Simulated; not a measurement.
# Timings for SnSiBrCl2: HF and r²SCAN

SnSiBrCl2 has 5 atoms, and is taken here with a charge of +1 and with spin multiplicity 1. A run at the r²SCAN-D4/def2-SVP level (112 basis functions) finished in 2.4 s, on 2 threads of an Intel Xeon Platinum 8259CL (Cascade Lake). Every run below took under ten seconds.

Neighbour distances: Sn–Br 3.01 Å, Sn–Cl 2.31 Å, Si–Br 2.41 Å, Si–Cl 1.96 Å. Single points, computed with an electronic-structure code. Each run used 2 threads of an Intel Xeon Platinum 8259CL (Cascade Lake).

| Method | Basis | Energy (hartree) | HOMO–LUMO gap (eV) | Wall time | Notes |
| --- | --- | --- | --- | --- | --- |
| r²SCAN-D4 | def2-SVP (112 functions) | −3997.49962 | 2.92 | 2.4 s | no search from other starts; core potential |
| HF | STO-3G (72 functions) | −9702.67602 | – | 1.1 s |  |

No cost ratio is given, since the runs differ in settings.

The r²SCAN-D4/def2-SVP run was launched with `dft run input.yaml --threads 2 --pin off --max-ram 4350MiB --events-out events.jsonl --progress --plain --runs-dir runs`.

Times are wall-clock times, each measured once on a shared host, where other jobs can slow it. The times of the program are those of a development build of December 2026. Unless noted, its times include a search for a lower state from other starts. The results hold for the settings shown, and need not be converged.
